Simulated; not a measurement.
# C8H16N2O at 3 levels of theory: results, times and hardware

C8H16N2O has 27 atoms, and is taken here with a charge of −1 and with spin multiplicity 2. A run at the PBE0-D4/def2-TZVP level (437 basis functions) took 44 s, on 4 threads of an AMD EPYC 7R43 (Zen 3). Every run below took under a minute.

Neighbour distances include: C–O 1.46 Å, C–N 1.34 to 1.48 Å, C–C 1.49 to 1.53 Å, O–H 0.98 Å. Single points, run with an electronic-structure code. Settings: def2-TZVP (437 functions); unrestricted; no search from other starts. Each run used 4 threads of an AMD EPYC 7R43 (Zen 3).
- PBE-D4 (started from an earlier run): 18 s; energy −498.66886 hartree
- PBE0-D4: 44 s; energy −498.70141 hartree
- r²SCANh-D4 (started from an earlier run): 59 s; energy −498.95945 hartree

No ratio to PBE-D4 is drawn for PBE0-D4 or r²SCANh-D4, because of different settings or a start from an earlier run. The highest filled level lies above zero in at least one run, where the extra charge is then held only by the finite basis.

The PBE0-D4 run was launched with `dft run in.yaml --threads 4 --pin off --events-out ev --progress --plain --max-ram 6963MiB`.

Each time is the wall time of a single run on a host shared with other jobs, which makes it rough. The times of the program are those of a development build of December 2026. Results belong to these settings; their convergence is not shown here.
